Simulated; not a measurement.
# What PBEsol and HSE06 cost for MgO

The system is a periodic cell of composition MgO. A run at the HSE06 level (54 atoms, 1×1×1 shifted k mesh) took 33 s, on one NVIDIA H100 GPU and 2 threads of an AMD EPYC 7R13 (Zen 3). Every run below took under a minute.

Cell: 54 atoms, space group Fm-3m, edges of 8.940 Å, angles of 60°, 9.36 Å³ per atom. Single points with forces, populations and analysis of states, run with an electronic-structure code. Settings: a 1×1×1 shifted k mesh; no spin polarisation; symmetry off. Each one ran with one NVIDIA H100 GPU and 2 threads of an AMD EPYC 7R13 (Zen 3).

| Method | Basis | Gap (eV) | Wall time | Notes |
| --- | --- | --- | --- | --- |
| PBEsol | PAW, 420 eV | 5.10 | 6.0 s | also stress |
| r²SCAN | PAW, 500 eV | 6.09 | 11 s |  |
| HSE06 | PAW, 420 eV | 7.01 | 33 s |  |

No ratio to PBEsol is drawn for r²SCAN or HSE06, since the runs differ in settings. From PBEsol to HSE06 the gap goes from 5.10 to 7.01 eV.

The HSE06 run was launched with `dft run in.yaml --threads 2 --pin off --max-ram 20900MiB --runs-dir r --events-out ev --progress --plain --backend cuda --devices 0, --max-vram 18GiB`.

Each time is the wall time of a single run on a shared host, where other jobs can slow it. Other jobs may have used the GPU too. The times of the program are those of a development build of December 2026. Gaps are read on the k mesh, which can miss the band edges. The 1×1×1 mesh is coarse, and a denser one would cost more. Results belong to these settings; their convergence is not shown here.
